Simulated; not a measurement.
# C3H11NSi: results and run times by method

C3H11NSi (SMILES CC[SiH2]CN) has 16 atoms, and is taken here as neutral and with spin multiplicity 1. A run at the r²SCAN-D4/def2-SVP level (129 basis functions) took 5.1 s, on 2 threads of an AMD EPYC (Zen 3).

Neighbour distances include: Si–C 1.90 to 1.91 Å, C–N 1.46 Å, C–C 1.53 Å, Si–H 1.47 Å. Single points, computed with an electronic-structure code. Hardware for each run: 2 threads of an AMD EPYC (Zen 3).
- r²SCAN-D4 (def2-SVP, 129 functions; no search from other starts): 5.1 s; energy −464.81956 hartree, HOMO–LUMO gap 6.38 eV
- HF (STO-3G, 40 functions): 0.57 s; energy −457.98135 hartree

No cost ratio is given, since the runs differ in settings.

The r²SCAN-D4/def2-SVP run was launched with `dft run input.yaml --threads 2 --pin off --max-ram 5220MiB --events-out events.jsonl --progress --plain --runs-dir runs`.

Each time is the wall time of a single run on a shared host, where other jobs can slow it. The program was a development build of December 2026, and later builds may differ in speed. Unless noted, its times include a search for a lower state from other starts. The results hold for the settings shown, and need not be converged.
